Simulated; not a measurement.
# GaSiPH3 at 2 levels of theory: results, times and hardware

GaSiPH3 (SMILES [SiH]1[PH][GaH]1) has 6 atoms, and is taken here as neutral and with spin multiplicity 2. A run at the r²SCAN-D4/def2-SVP level (83 basis functions) took 11 s, on 1 thread of an AMD EPYC (Zen 3).

Neighbour distances include: Ga–P 2.50 Å, Ga–Si 2.50 Å, Si–P 2.34 Å, Ga–H 1.74 Å. Single points, computed with an electronic-structure code. Settings: unrestricted. Hardware for each run: 1 thread of an AMD EPYC (Zen 3).
- r²SCAN-D4 (def2-SVP, 83 functions; no search from other starts): 11 s; energy −2556.92802 hartree
- HF (STO-3G, 39 functions): 32 s; energy −2525.16110 hartree

No cost ratio is given, since the runs differ in settings. ⟨S²⟩ of the unrestricted determinant reaches 1.87, against 0.75 for a pure spin state.

The r²SCAN-D4/def2-SVP run was launched with `dft run input.yaml --threads 1 --pin off --max-ram 2610MiB --events-out events.jsonl --progress --plain --runs-dir runs`.

Times are wall-clock times, each measured once on a shared host, where other jobs can slow it. The times of the program are those of a development build of December 2026. Unless noted, its times include a search for a lower state from other starts. Results belong to these settings; their convergence is not shown here.
